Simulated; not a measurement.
# ZnInSi2H5 at 2 levels of theory: results, times and hardware

ZnInSi2H5 has 9 atoms, and is taken here as neutral and with spin multiplicity 1. A run at the r²SCAN-D4/def2-SVP level (118 basis functions) needed 1.8 s, on 2 threads of an Intel Xeon 6975P-C (Granite Rapids). Every run below took under ten seconds.

Neighbour distances include: In–Si 2.84 Å, Zn–Si 2.37 Å, Si–Si 2.36 Å, Zn–H 1.55 Å. No bond of normal length joins ZnInSi2H4 and H, which come within 2.35 Å. Single points, computed with an electronic-structure code. Each one ran with 2 threads of an Intel Xeon 6975P-C (Granite Rapids).

| Method | Basis | Energy (hartree) | HOMO–LUMO gap (eV) | Wall time | Notes |
| --- | --- | --- | --- | --- | --- |
| r²SCAN-D4 | def2-SVP (118 functions) | −2551.01350 | 1.62 | 1.8 s | no search from other starts; core potential |
| HF | STO-3G (68 functions) | −8014.01866 | – | 4.5 s |  |

No ratio is drawn from the two times, since the runs differ in settings.

The r²SCAN-D4/def2-SVP run was launched with `dft run input.yaml --threads 2 --pin off --max-ram 4350MiB --events-out events.jsonl --progress --plain --runs-dir runs`.

Each time is the wall time of a single run on a shared host, where other jobs can slow it. The program was a development build of December 2026, and later builds may differ in speed. Unless noted, its times include a search for a lower state from other starts. Results belong to these settings; their convergence is not shown here.
